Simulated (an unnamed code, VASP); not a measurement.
What PBE and G₀W₀@PBE cost for PbS

The system is a crystal of composition PbS. A run at the G₀W₀@PBE level (2 atoms, 4×4×4 k mesh) took 32 s in the unnamed code, on one NVIDIA H100 GPU and 2 threads of an AMD EPYC 7R13 (Zen 3).

Cell: 2 atoms, space group F-43m, edges of 4.668 Å, angles of 60°, 35.97 Å³ per atom. Single points, run with the unnamed code. Settings: no spin polarisation.

Method      Basis        k mesh  Gap (eV)  Pressure (GPa)  Wall time  Hardware                                                 Notes
PBE         PAW, 420 eV  6×6×6   0.91      0.8             1.2 s      2 threads, Arm Neoverse V2                               also forces, stress and bands on a path
r²SCAN      PAW, 500 eV  4×4×4   0.95      −0.1            8.2 s      4 threads, Intel Xeon at 2.5 GHz (Skylake/Cascade Lake)  also forces, stress and fields on a grid
HSE06       PAW, 420 eV  4×4×4   1.29      0.1             32 s       4 threads, Intel Xeon at 2.5 GHz (Skylake/Cascade Lake)  also forces, stress and fields on a grid
PBE0        PAW, 420 eV  4×4×4   1.94      0.1             32 s       2 threads, Arm Neoverse V1                               also forces, stress and bands on a path
G₀W₀@HSE06  PAW, 420 eV  4×4×4   1.55      –               57 s       1 × NVIDIA H100 + 2 threads, AMD EPYC 7R13 (Zen 3)       394 empty bands; screening to 180 eV; contour deformation
G₀W₀@PBE    PAW, 420 eV  4×4×4   1.36      –               32 s       1 × NVIDIA H100 + 2 threads, AMD EPYC 7R13 (Zen 3)       765 empty bands; screening to 260 eV; contour deformation
G₀W₀@PBE0   PAW, 420 eV  4×4×4   1.74      –               93 s       1 × NVIDIA H100 + 2 threads, AMD EPYC 7R13 (Zen 3)       394 empty bands; screening to 180 eV; contour deformation

No ratio to PBE is drawn for the higher levels, since the runs differ in hardware and settings. The 1.55 eV of G₀W₀@HSE06 is a quasiparticle gap; its starting point has 1.29 eV.

The cell is the same as above. Single points, run with VASP 6.6.1. Settings: a 4×4×4 k mesh; no spin polarisation.

Method    Basis                        Gap (eV)  Pressure (GPa)  Hardware                                          Notes
PBE       PAW (Pb_d, S), 520 eV        0.80      0.7             1 MPI rank, Intel Xeon 6975P-C (Granite Rapids)
r²SCAN    PAW (Pb_d, S), 520 eV        0.95      −0.1            1 MPI rank, Intel Xeon 6975P-C (Granite Rapids)
HSE06     PAW (Pb_d, S), 520 eV        1.29      0.0             1 MPI rank, Intel Xeon 6975P-C (Granite Rapids)
G₀W₀@PBE  PAW (Pb_d_GW, S_GW), 500 eV  1.11      –               1 MPI rank, Intel Xeon Platinum 8375C (Ice Lake)  225 bands; screening to 120 eV; PRECFOCK = Fast

From PBE to HSE06 the gap goes from 0.80 to 1.29 eV. The 1.11 eV of G₀W₀@PBE is a quasiparticle gap; its starting point has 0.80 eV.

The starting cell is the same as above. Relaxation of cell and atoms, computed with VASP 6.6.1. Settings: plane waves to 600 eV with PAW (Pb_d, S); a 4×4×4 k mesh; no spin polarisation; HSE06 with 1 MPI rank on an Intel Xeon Platinum 8259CL (Cascade Lake). Result: relaxed volume 36.03 Å³/atom, gap 1.30 eV.

Starting cell: 2 atoms, space group F-43m, edges of 4.394 Å, angles of 60°, 30.00 Å³ per atom. Relaxations of cell and atoms, run with the unnamed code. Settings: a 12×12×12 k mesh; no spin polarisation.

Method  Basis        Relaxed volume (Å³/atom)  Gap (eV)  Wall time  Hardware
PBEsol  PAW, 420 eV  35.01                     0.63      28 s       1 thread, Arm Neoverse V1
r²SCAN  PAW, 500 eV  35.96                     0.95      66 s       1 thread, Arm Neoverse V2

No ratio is drawn from the two times, since the runs differ in hardware and settings.

The r²SCAN (unnamed code, relaxation) run was launched with:
    dft run input.yaml --threads 1 --pin off --max-ram 2048MiB --backend cpu --events-out ev --progress --plain --runs-dir out

Times are wall-clock times, each measured once on a shared host, where other jobs can slow it. Other jobs may have used the GPU too. The times of the unnamed code are those of a development build of December 2026. Gaps are read on the k mesh, which can miss the band edges. Results belong to these settings; their convergence is not shown here.
